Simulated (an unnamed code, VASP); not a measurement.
# Timings for Cd2SO: PBE, HSE06 and more

The system is a crystal of composition Cd2SO. A run at the HSE06 level (4 atoms, 4×4×4 k mesh) finished in 64 min in VASP, with 1 MPI rank on an Intel Xeon.

Cell: 4 atoms, space group P4/mmm, edges of 3.651, 3.651 and 5.033 Å, angles of 90°, 16.77 Å³ per atom. Single points with forces and stress, computed with VASP 6.6.1. Settings: plane waves to 520 eV with PAW (Cd, O, S); no spin polarisation.

| Method | k mesh | Gap (eV) | Pressure (GPa) | Wall time | Hardware | Notes |
| --- | --- | --- | --- | --- | --- | --- |
| PBE | 6×6×4 | 0.08 | 3.7 | 37 s | 1 MPI rank, Intel Xeon Platinum 8488C (Sapphire Rapids) |  |
| r²SCAN | 6×6×4 | 0.59 | 0.8 | 1.8 min | 1 MPI rank, Intel Xeon Platinum 8488C (Sapphire Rapids) |  |
| HSE06 | 4×4×4 | 1.13 | 0.9 | 64 min | 1 MPI rank, Intel Xeon | also fields on a grid |

No ratio to PBE is drawn for r²SCAN or HSE06, since the runs differ in hardware or settings. The gap is 0.51 eV wider with r²SCAN than with PBE. The times of r²SCAN and HSE06 include a first step with PBE, which took 30 s and 20 s.

The cell is the same as above. Single points with forces and stress, computed with the unnamed code. Settings: no spin polarisation.

| Method | Basis | k mesh | Gap (eV) | Pressure (GPa) | Notes |
| --- | --- | --- | --- | --- | --- |
| PBE | PAW, 420 eV | 6×6×4 | 0.08 | 2.9 |  |
| r²SCAN | PAW, 500 eV | 6×6×4 | 0.60 | 0.0 |  |
| HSE06 | PAW, 420 eV | 4×4×2 | 1.13 | 0.2 | also fields on a grid |

No ratio to PBE is drawn for r²SCAN or HSE06, since the runs differ in hardware or settings.

Starting cell: 4 atoms, space group P4/mmm, edges of 3.686, 3.686 and 5.091 Å, angles of 90°, 17.29 Å³ per atom. Relaxation of cell and atoms, computed with VASP 6.6.1. Settings: plane waves to 660 eV with PAW (Cd, O, S); a 6×6×4 k mesh; no spin polarisation. r²SCAN took 5.9 min with 1 MPI rank on an Intel Xeon. Result: relaxed volume 16.89 Å³/atom, gap 0.58 eV.

The time of r²SCAN includes a first relaxation with PBE, which took 73 s.

Each step of the HSE06 (VASP) run was launched with `mpirun -np 1 vasp_std > vasp.out`.

Each time is the wall time of a single run on a shared host, where other jobs can slow it. Gaps are read on the k mesh, which can miss the band edges. The results hold for the settings shown, and need not be converged.
